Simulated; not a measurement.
The cost of calculations on KFe3H6Se2O14

The system is a periodic cell of composition KFe3H6Se2O14. A run at the r²SCAN level (26 atoms, 6×6×6 k mesh) took 7.0 min, on 2 threads of an Arm Neoverse V2. Every run below took under ten minutes.

Cell: 26 atoms, space group R-3m, edges of 7.227 Å, angles of 61.5°, 10.61 Å³ per atom. Single points with forces, stress, populations and field gradients, run with an electronic-structure code. Settings: a 6×6×6 k mesh; spin-polarised. Each run used 2 threads of an Arm Neoverse V2.

Method  Basis        Gap (eV)  Pressure (GPa)  Largest force (eV/Å)  Net moment (μB)  Wall time  Notes
PBE+U   PAW, 420 eV  2.05      3.6             0.467                 5.00             8.1 min    U = 5 eV on Fe; also fields on a grid
r²SCAN  PAW, 500 eV  0.39      −2.1            –                     14.99            7.0 min

No cost ratio is given, since the runs differ in settings.

The r²SCAN run was launched with:
    dft run input.yaml --threads 2 --pin off --max-ram 5120MiB --backend cpu --events-out ev --progress --plain --runs-dir out

Each time is the wall time of a single run on a shared host, where other jobs can slow it. The times of the program are those of a development build of December 2026. With spin, its times can include a search for a lower state. Gaps are read on the k mesh, which can miss the band edges. Some runs may not have reached the lowest state. Results belong to these settings; their convergence is not shown here.
